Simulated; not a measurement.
C2H8OSi2: results and run times by method

C2H8OSi2 has 13 atoms, and is taken here as neutral and with spin multiplicity 1. A run at the CCSD(T)/def2-TZVPP level (289 basis functions) needed 3.9 min, on 4 threads of an Arm Neoverse V1.

Neighbour distances include: Si–Si 2.51 Å, Si–C 1.82 to 1.96 Å, C–O 1.41 Å, Si–H 1.48 to 1.76 Å. Single points, computed with an electronic-structure code. Hardware for each run: 4 threads of an Arm Neoverse V1.

Method     Basis                       Energy (hartree)  Correlation energy (hartree)  HOMO–LUMO gap (eV)  Dipole (D)  Wall time  Notes
PBE-D4     def2-TZVPP (289 functions)  −734.78170        –                             3.61                1.57        3.4 s      also forces
r²SCAN-D4  def2-TZVPP (289 functions)  −735.12185        –                             3.96                1.70        6.5 s      also forces
B3LYP-D4   def2-TZVPP (289 functions)  −735.32395        –                             5.03                1.69        7.0 s      also forces
PBE0-D4    def2-TZVPP (289 functions)  −734.84771        –                             5.39                –           4.2 s
ωB97X-V    def2-TZVPP (289 functions)  −735.11649        –                             9.55                –           11 s
B2PLYP     def2-TZVPP (289 functions)  −734.88606        –                             –                   –           8.0 s      13 frozen orbitals
MP2        def2-QZVPP (551 functions)  −734.04991        −0.89571                      –                   –           34 s       13 frozen orbitals
CCSD(T)    def2-TZVPP (289 functions)  −734.05806        −0.92869                      –                   –           3.9 min    13 frozen orbitals

With matching settings and hardware, r²SCAN-D4/def2-TZVPP took about 1.9 times as long as PBE-D4/def2-TZVPP, and B3LYP-D4/def2-TZVPP about 2.1 times. No ratio to PBE-D4/def2-TZVPP is drawn for the other higher levels, since the runs differ in settings.

The CCSD(T)/def2-TZVPP run was launched with:
    dft run in.yaml --threads 4 --pin off --events-out ev --progress --plain --max-ram 10444MiB

Each time is the wall time of a single run on a shared host, where other jobs can slow it. The times of the program are those of a development build of December 2026. Unless noted, its times include a search for a lower state from other starts. Results belong to these settings; their convergence is not shown here.
